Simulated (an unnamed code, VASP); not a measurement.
# What r²SCAN cost for Ir2Pt

The system is a crystal of composition Ir2Pt. A relaxation of cell and atoms at the r²SCAN level (3 atoms, 6×6×6 k mesh) took 34 s in the unnamed code, on 1 thread of an Arm Neoverse V1.

Starting cell: 3 atoms, space group Fm-3m, edges of 4.612 Å, angles of 60°, 23.13 Å³ per atom. Relaxation of cell and atoms, run with the unnamed code. Settings: plane waves to 500 eV with PAW; a 6×6×6 k mesh; no spin polarisation. r²SCAN took 34 s on 1 thread of an Arm Neoverse V1. Result: relaxed volume 17.23 Å³/atom, no gap.

Starting cell: 3 atoms, space group Fm-3m, edges of 4.213 Å, angles of 60°, 17.63 Å³ per atom. Relaxation of cell and atoms, computed with VASP 6.6.1. Settings: plane waves to 500 eV with PAW (Ir, Pt); a 12×12×12 k mesh; no spin polarisation; PBE. Result: relaxed volume 17.60 Å³/atom, no gap.

The r²SCAN run was launched with `dft run input.yaml --threads 1 --pin off --max-ram 2560MiB --backend cpu --events-out ev --progress --plain --runs-dir out`.

Times are wall-clock times, each measured once on a shared host, where other jobs can slow it. The times of the unnamed code are those of a development build of December 2026. Results belong to these settings; their convergence is not shown here.
